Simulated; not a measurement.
The cost of calculations on C2H7AlO2

C2H7AlO2 has 12 atoms, and is taken here as neutral and with spin multiplicity 1. A run at the CCSD(T)/def2-TZVPP level (264 basis functions) needed 2.4 min, on 4 threads of an Arm Neoverse V2. Every run below took under five minutes.

Neighbour distances include: Al–O 1.93 Å, Al–C 1.96 Å, C–O 1.34 to 1.62 Å, Al–H 1.58 to 1.59 Å. Single points, run with an electronic-structure code. Each run used 4 threads of an Arm Neoverse V2.

Method     Basis                       Energy (hartree)  Correlation energy (hartree)  HOMO–LUMO gap (eV)  Dipole (D)  Wall time  Notes
PBE-D4     def2-TZVPP (264 functions)  −472.96533        –                             4.97                3.70        2.2 s      also forces
r²SCAN-D4  def2-TZVPP (264 functions)  −473.21792        –                             5.71                3.75        4.1 s      also forces
PBE0-D4    def2-TZVPP (264 functions)  −472.99657        –                             7.13                –           2.4 s
ωB97M-V    def2-TZVPP (264 functions)  −473.25747        –                             10.93               3.71        9.5 s      also forces
ωB97X-V    def2-TZVPP (264 functions)  −473.25392        –                             11.43               –           7.0 s
B2PLYP     def2-TZVPP (264 functions)  −473.07589        –                             –                   –           4.6 s      9 frozen orbitals
MP2        def2-QZVPP (508 functions)  −472.50916        −0.97479                      –                   –           19 s       9 frozen orbitals
CCSD(T)    def2-TZVPP (264 functions)  −472.49913        −0.98297                      –                   –           2.4 min    9 frozen orbitals

With matching settings and hardware, r²SCAN-D4/def2-TZVPP took about 1.8 times as long as PBE-D4/def2-TZVPP, and ωB97M-V/def2-TZVPP about 4.3 times. No ratio to PBE-D4/def2-TZVPP is drawn for the other higher levels, since the runs differ in settings.

The CCSD(T)/def2-TZVPP run was launched with:
    dft run in.yaml --threads 4 --pin off --events-out ev --progress --plain --max-ram 10444MiB

Each time is the wall time of a single run on a shared host, where other jobs can slow it. The times of the program are those of a development build of December 2026. Unless noted, its times include a search for a lower state from other starts. Results belong to these settings; their convergence is not shown here.
